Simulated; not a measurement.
# What r²SCAN and PBE0 cost for C2H5F3N2Si2

C2H5F3N2Si2 (SMILES N#C[SiH2]N[SiH2]C(F)(F)F) has 14 atoms, and is taken here as neutral and with spin multiplicity 3, which need not be its ground state. A run at the PBE0/def2-SVPD level (237 basis functions) needed 66 s, on 2 threads of an Intel Xeon at 2.5 GHz (Skylake/Cascade Lake).

Neighbour distances include: Si–N 1.73 to 1.74 Å, Si–C 1.86 to 1.93 Å, C–F 1.34 to 1.35 Å, C–N 1.16 Å. Single point, run with an electronic-structure code. Settings: def2-SVPD (237 functions); unrestricted. PBE0 took 66 s on 2 threads of an Intel Xeon at 2.5 GHz (Skylake/Cascade Lake). Result: energy −1065.80510 hartree.

Another geometry was used too. Neighbour distances include: Si–N 1.72 to 1.75 Å, Si–C 1.87 to 1.94 Å, C–F 1.35 Å, C–N 1.15 Å. Single point, computed with an electronic-structure code. Settings: def2-SVP (159 functions); unrestricted; no search from other starts. r²SCAN-D4 took 20 s on 2 threads of an Intel Xeon at 2.5 GHz (Skylake/Cascade Lake). Result: energy −1066.23184 hartree.

The PBE0/def2-SVPD run was launched with `dft run input.yaml --threads 2 --pin off --max-ram 5220MiB --events-out events.jsonl --progress --plain --runs-dir runs`.

Times are wall-clock times, each measured once on a shared host, where other jobs can slow it. The times of the program are those of a development build of December 2026. Unless noted, its times include a search for a lower state from other starts. Results belong to these settings; their convergence is not shown here.
